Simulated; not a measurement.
How long does CCSD(T) take for BGeSiH5O?

BGeSiH5O (SMILES [SiH3][B]1[O][GeH2]1) has 9 atoms, and is taken here as neutral and with spin multiplicity 1. A run at the CCSD(T)/def2-TZVPP level (222 basis functions) took 87 s, on 4 threads of an Arm Neoverse V1.

Neighbour distances include: Ge–O 2.01 Å, B–Ge 2.05 Å, B–Si 2.01 Å, B–O 1.29 Å. Single points, computed with an electronic-structure code. Each run used 4 threads of an Arm Neoverse V1.

Method     Basis                       Energy (hartree)  Correlation energy (hartree)  HOMO–LUMO gap (eV)  Dipole (D)  Wall time  Notes
PBE-D4     def2-TZVPP (222 functions)  −2469.04455       –                             3.49                1.21        2.0 s      also forces
r²SCAN-D4  def2-TZVPP (222 functions)  −2469.53989       –                             3.88                1.25        3.7 s      also forces
PBE0-D4    def2-TZVPP (222 functions)  −2469.12779       –                             5.36                –           2.5 s
ωB97M-V    def2-TZVPP (222 functions)  −2469.44353       –                             9.20                1.42        9.5 s      also forces
ωB97X-V    def2-TZVPP (222 functions)  −2469.35632       –                             9.48                –           7.0 s
B2PLYP     def2-TZVPP (222 functions)  −2469.06168       –                             –                   –           4.5 s      16 frozen orbitals
MP2        def2-QZVPP (423 functions)  −2467.87127       −1.01326                      –                   –           17 s       16 frozen orbitals
CCSD(T)    def2-TZVPP (222 functions)  −2467.58231       −0.77997                      –                   –           87 s       16 frozen orbitals

On like hardware and at like settings, r²SCAN-D4/def2-TZVPP took about 1.8 times as long as PBE-D4/def2-TZVPP, and ωB97M-V/def2-TZVPP about 4.6 times. No ratio to PBE-D4/def2-TZVPP is drawn for the other higher levels, since the runs differ in settings.

The CCSD(T)/def2-TZVPP run was launched with:
    dft run in.yaml --threads 4 --pin off --events-out ev --progress --plain --max-ram 10444MiB

Times are wall-clock times, each measured once on a shared host, where other jobs can slow it. The times of the program are those of a development build of December 2026. Unless noted, its times include a search for a lower state from other starts. The results hold for the settings shown, and need not be converged.
